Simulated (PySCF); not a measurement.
# Timings for Si2NHCl6: ωB97X-D and PBE0

Si2NHCl6 has 10 atoms, and is taken here as neutral and with spin multiplicity 1. An NMR calculation at the PBE0/pcSseg-1 level (214 basis functions) finished in 84 s in PySCF, on 1 thread of an Intel Xeon at 2.7 GHz.

Neighbour distances: Si–Cl 2.04 Å, Si–N 1.72 Å, N–H 1.02 Å. NMR calculations, computed with PySCF 2.14.0 (with in-house routines). Settings: pcSseg-1 (214 functions); density fitting. Each run used 1 thread of an Intel Xeon at 2.7 GHz.
- PBE0 (also field gradients and fields on a grid): 84 s; mean H shielding 29.00 ppm, HOMO–LUMO gap 8.55 eV
- ωB97X-D: 79 s; mean H shielding 29.16 ppm, HOMO–LUMO gap 12.20 eV

No cost ratio is given, since the runs differ in settings.

Times are wall-clock times, each measured once on a host shared with other jobs, which makes it rough. The results hold for the settings shown, and need not be converged.
